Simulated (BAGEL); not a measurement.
# The cost of calculations on CF3O

CF3O has 5 atoms, and is taken here with a charge of +1 and with spin multiplicity 1. A run at the B3LYP/def2-SVPD level (112 basis functions) took 24 s in BAGEL, on 1 thread of an Arm Neoverse V1.

Neighbour distances: C–F 1.35 to 1.37 Å, C–O 1.27 Å. Single points, run with BAGEL 1.2.2. Settings: def2-SVPD (112 functions); density fitting with qzvpp-jkfit. Each run used 1 thread of an Arm Neoverse V1.
- HF: 2.5 s; energy −410.05388 hartree, HOMO–LUMO gap 11.01 eV
- B3LYP: 24 s; energy −411.90064 hartree, HOMO–LUMO gap 1.43 eV

No cost ratio is given, because of a very short run.

The B3LYP run was launched with `BAGEL_NUM_THREADS=1 BAGEL calc.json > calc.out`.

Each time is the wall time of a single run on a shared host, where other jobs can slow it. Results belong to these settings; their convergence is not shown here.
